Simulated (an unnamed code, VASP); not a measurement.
The cost of calculations on Ba2Mg3H10

The system is a periodic cell of composition Ba2Mg3H10. A run at the r²SCAN level (30 atoms, 5×5×4 k mesh) finished in 13 min in VASP, on one NVIDIA H100 GPU and 1 MPI rank on an AMD EPYC 7R13 (Zen 3).

Cell: 30 atoms, space group C2/m, edges of 9.450, 9.450 and 7.864 Å, angles of 110.8°, 110.8° and 36.1°, 12.78 Å³ per atom. Single point with forces, stress and field gradients, run with VASP 6.6.1. Settings: plane waves to 520 eV with PAW (Ba_sv, H, Mg); a 5×5×4 k mesh; no spin polarisation. r²SCAN took 13 min on one NVIDIA H100 GPU and 1 MPI rank on an AMD EPYC 7R13 (Zen 3). Result: gap 3.60 eV, pressure −0.3 GPa, largest force 0.103 eV/Å.

The time of r²SCAN includes a first step with PBE, which took 5.1 min. A busy host probably lengthened the run of r²SCAN.

Starting cell: 30 atoms, space group C2/m, edges of 9.450, 9.450 and 7.864 Å, angles of 110.8°, 110.8° and 36.1°, 12.78 Å³ per atom. Relaxation of cell and atoms, run with the unnamed code. Settings: plane waves to 420 eV with PAW; a 4×4×4 k mesh; no spin polarisation; PBE. Result: relaxed volume 12.77 Å³/atom, gap 3.06 eV.

Each step of the r²SCAN run was launched with:
    mpirun -np 1 vasp_std > vasp.out

Each time is the wall time of a single run on a shared host, where other jobs can slow it. Other jobs may have used the GPU too. Gaps are read on the k mesh, which can miss the band edges. Results belong to these settings; their convergence is not shown here.
